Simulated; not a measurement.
# Timings for Ru2GaAl4: PBE and r²SCAN

The system is a crystal of composition Ru2GaAl4. A run at the r²SCAN level (7 atoms, 6×6×10 k mesh) finished in 43 s, on 1 thread of an Arm Neoverse V1. Every run below took under five minutes.

Cell: 7 atoms, space group P4/mmm, edges of 6.049, 6.049 and 2.945 Å, angles of 90°, 15.39 Å³ per atom. Single points with forces and stress, run with an electronic-structure code. Settings: a 6×6×10 k mesh; no spin polarisation. Each run used 1 thread of an Arm Neoverse V1.

| Method | Basis | Gap (eV) | Pressure (GPa) | Largest force (eV/Å) | Wall time | Notes |
| --- | --- | --- | --- | --- | --- | --- |
| PBE | PAW, 420 eV | none | 0.0 | 0.001 | 2.2 min | also bands on a path, DOS, Bader charges, populations and fields on a grid |
| r²SCAN | PAW, 500 eV | none | −3.4 | 0.222 | 43 s |  |

No ratio is drawn from the two times, since the runs differ in settings.

The r²SCAN run was launched with `dft run input.yaml --threads 1 --pin off --max-ram 2560MiB --backend cpu --events-out ev --progress --plain --runs-dir out`.

Each time is the wall time of a single run on a shared host, where other jobs can slow it. The program was a development build of December 2026, and later builds may differ in speed. Results belong to these settings; their convergence is not shown here.
